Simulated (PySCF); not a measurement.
# C2H3O3 at 2 levels of theory: results, times and hardware

C2H3O3 (SMILES COC(=O)[O-]) has 8 atoms, and is taken here with a charge of −1 and with spin multiplicity 1. An NMR calculation at the PBE0/pcSseg-1 level (100 basis functions) needed 5.2 s in PySCF, on 1 thread of an Arm Neoverse V2. Every run below took under a minute.

Neighbour distances: C–O 1.23 to 1.46 Å, C–H 1.10 to 1.11 Å. NMR calculations, computed with PySCF 2.14.0 (with in-house routines). Settings: density fitting. Hardware for each run: 1 thread of an Arm Neoverse V2.

| Method | Basis | Mean C shielding (ppm) | Mean H shielding (ppm) | HOMO–LUMO gap (eV) | Wall time | Notes |
| --- | --- | --- | --- | --- | --- | --- |
| KT3 | pcSseg-2 (222 functions) | 80.9 | 27.55 | 3.78 | 24 s |  |
| PBE0 | pcSseg-1 (100 functions) | 82.1 | 27.73 | 7.19 | 5.2 s | also field gradients |

No cost ratio is given, since the runs differ in settings.

Each time is the wall time of a single run on a shared host, where other jobs can slow it. Results belong to these settings; their convergence is not shown here.
